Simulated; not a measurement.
# The cost of calculations on SiNH5O

SiNH5O (SMILES N=[SiH2].O) has 8 atoms, and is taken here as neutral and with spin multiplicity 1. A run at the r²SCAN-D4/def2-SVP level (71 basis functions) needed 1.9 s, on 1 thread of an Arm Neoverse V1. Every run below took under ten seconds.

Neighbour distances: Si–N 1.61 Å, Si–H 1.45 to 1.46 Å, O–H 0.96 to 0.97 Å, N–H 1.01 Å. No bond of normal length joins SiNH3 and H2O, which come within 1.92 Å. Single points, run with an electronic-structure code. Each one ran with 1 thread of an Arm Neoverse V1.
- r²SCAN-D4 (def2-SVP, 71 functions; no search from other starts): 1.9 s; energy −422.13166 hartree
- HF (STO-3G, 24 functions): 0.12 s; energy −415.94923 hartree

No cost ratio is given, since the runs differ in settings.

The r²SCAN-D4/def2-SVP run was launched with `dft run input.yaml --threads 1 --pin off --max-ram 2610MiB --events-out events.jsonl --progress --plain --runs-dir runs`.

Times are wall-clock times, each measured once on a shared host, where other jobs can slow it. The program was a development build of December 2026, and later builds may differ in speed. Unless noted, its times include a search for a lower state from other starts. The results hold for the settings shown, and need not be converged.
